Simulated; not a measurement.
# What PBE and PBE0 cost for C2H6ClIn

C2H6ClIn has 10 atoms, and is taken here with a charge of +1 and with spin multiplicity 2. A run at the PBE0-D4/def2-TZVP level (185 basis functions) took 10 s, on 2 threads of an Arm Neoverse V1, building on an earlier run.

Neighbour distances: In–Cl 2.39 Å, In–C 2.15 Å, C–H 1.10 Å. Single points, computed with an electronic-structure code. Settings: def2-TZVP (185 functions); unrestricted; no search from other starts; core potential; started from an earlier run. Each one ran with 2 threads of an Arm Neoverse V1.

| Method | Energy (hartree) | Wall time |
| --- | --- | --- |
| PBE-D4 | −729.61979 | 5.5 s |
| B97M-V | −729.79396 | 24 s |
| r²SCAN-D4 | −729.90525 | 14 s |
| CAM-B3LYP-D4 | −729.84550 | 12 s |
| PBE0-D4 | −729.65968 | 10 s |
| ωB97M-V | −729.76490 | 37 s |

No ratio to PBE-D4 is drawn for the higher levels, because of a start from an earlier run.

The PBE0-D4 run was launched with `dft run in.yaml --threads 2 --pin off --events-out ev --progress --plain --max-ram 4352MiB`.

Each time is the wall time of a single run on a host shared with other jobs, which makes it rough. The program was a development build of December 2026, and later builds may differ in speed. The results hold for the settings shown, and need not be converged.
